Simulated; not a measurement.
# Fe2O2 at 5 levels of theory: results, times and hardware

Fe2O2 has 4 atoms, and is taken here as neutral and with spin multiplicity 1. A run at the PBE0-D4/def2-TZVPD level (176 basis functions) took 11 s, on 4 threads of an Arm Neoverse V1, building on an earlier run. Every run below took under a minute.

Neighbour distances: Fe–Fe 1.92 Å, Fe–O 1.55 to 1.76 Å. Single points, computed with an electronic-structure code. Settings: no search from other starts. Hardware for each run: 4 threads of an Arm Neoverse V1.
- PBE-D4 (def2-TZVPD, 176 functions; started from an earlier run): 3.3 s; energy −2677.29502 hartree
- r²SCAN-D4 (def2-TZVPD, 176 functions; started from an earlier run): 7.0 s; energy −2677.73309 hartree, HOMO–LUMO gap 0.32 eV
- HF (STO-3G, 46 functions): 1.2 s; energy −2644.90816 hartree, HOMO–LUMO gap 8.13 eV
- B3LYP-D4 (def2-TZVP, 152 functions; started from an earlier run): 7.5 s; energy −2677.84294 hartree, HOMO–LUMO gap 2.51 eV
- PBE0-D4 (def2-TZVPD, 176 functions; started from an earlier run): 11 s; energy −2677.12957 hartree, HOMO–LUMO gap 3.09 eV

No ratio to PBE-D4/def2-TZVPD is drawn for r²SCAN-D4/def2-TZVPD, B3LYP-D4/def2-TZVP or PBE0-D4/def2-TZVPD, because of different settings or a start from an earlier run.

The PBE0-D4/def2-TZVPD run was launched with `dft run in.yaml --threads 4 --pin off --events-out ev --progress --plain --max-ram 3916MiB`.

Each time is the wall time of a single run on a host shared with other jobs, which makes it rough. The program was a development build of December 2026, and later builds may differ in speed. Results belong to these settings; their convergence is not shown here.
